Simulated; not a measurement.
# What PBE and HSE06 cost for K8Ta8NO23

The system is a supercell of composition K8Ta8NO23 with a charge of +1 per cell. A run at the HSE06 level (40 atoms, 1×1×1 shifted k mesh) took 12 s, on one NVIDIA GB200 GPU and 8 threads of an Arm Neoverse V2. Every run below took under five minutes.

Cell: 40 atoms, edges of 7.971 Å, angles of 90°, 12.66 Å³ per atom. Single points with forces, populations and analysis of states, computed with an electronic-structure code. Settings: a 1×1×1 shifted k mesh; spin-polarised; symmetry off.

| Method | Basis | Gap (eV) | Largest force (eV/Å) | Net moment (μB) | Wall time | Hardware |
| --- | --- | --- | --- | --- | --- | --- |
| PBE | PAW, 420 eV | 0.74 | 0.050 | 2.00 | 44 s | 2 threads, AMD EPYC 7R13 (Zen 3) |
| r²SCAN | PAW, 500 eV | 1.14 | 0.857 | 2.00 | 95 s | 2 threads, AMD EPYC 7R13 (Zen 3) |
| HSE06 | PAW, 420 eV | 2.14 | 1.594 | 2.00 | 12 s | 1 × NVIDIA GB200 + 8 threads, Arm Neoverse V2 |

No ratio to PBE is drawn for r²SCAN or HSE06, since the runs differ in hardware or settings. From PBE to HSE06 the gap goes from 0.74 to 2.14 eV.

The HSE06 run was launched with `dft run in.yaml --threads 8 --pin off --max-ram 118750MiB --runs-dir r --events-out ev --progress --plain --backend cuda --devices 0, --max-vram 170GiB`.

Each time is the wall time of a single run on a shared host, where other jobs can slow it. Other jobs may have used the GPU too. The times of the program are those of a development build of December 2026. With spin, its times can include a search for a lower state. Gaps lie between the cell's highest filled and lowest empty level on the k mesh. The 1×1×1 mesh is coarse, and a denser one would cost more. The results hold for the settings shown, and need not be converged.
